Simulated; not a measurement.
# How long does CCSD(T) take for GaSbNHO?

GaSbNHO (SMILES [H][O+]=[Sb][N+]#[Ga-2]) has 5 atoms, and is taken here as neutral and with spin multiplicity 1. A run at the CCSD(T)/def2-SVP level (91 basis functions) needed 35 s, on 1 thread of an AMD EPYC (Zen 3). Every run below took under a minute.

Neighbour distances: Sb–O 2.00 Å, Sb–N 1.89 Å, Ga–N 1.87 Å, O–H 0.97 Å. Single points, computed with an electronic-structure code. Settings: core potential. Each one ran with 1 thread of an AMD EPYC (Zen 3).

| Method | Basis | Energy (hartree) | Correlation energy (hartree) | Wall time | Notes |
| --- | --- | --- | --- | --- | --- |
| MP2 | def2-TZVPP (174 functions) | −2293.45684 | −1.00503 | 26 s | 15 frozen orbitals |
| CCSD(T) | def2-SVP (91 functions) | −2292.71701 | −0.70225 | 35 s | 15 frozen orbitals |

No ratio is drawn from the two times, since the runs differ in settings.

Another geometry was used too. Neighbour distances: Sb–O 2.01 Å, Sb–N 1.83 Å, Ga–N 1.87 Å, O–H 0.96 Å. Single point, run with an electronic-structure code. Settings: def2-SVP (91 functions); no search from other starts; core potential. r²SCAN-D4 took 6.0 s on 1 thread of an AMD EPYC (Zen 3). Result: energy −2295.34214 hartree, HOMO–LUMO gap 2.38 eV.

The CCSD(T)/def2-SVP run was launched with `dft run input.yaml --threads 1 --pin off --max-ram 2610MiB --events-out events.jsonl --progress --plain --runs-dir runs`.

Times are wall-clock times, each measured once on a shared host, where other jobs can slow it. The program was a development build of December 2026, and later builds may differ in speed. Unless noted, its times include a search for a lower state from other starts. The results hold for the settings shown, and need not be converged.
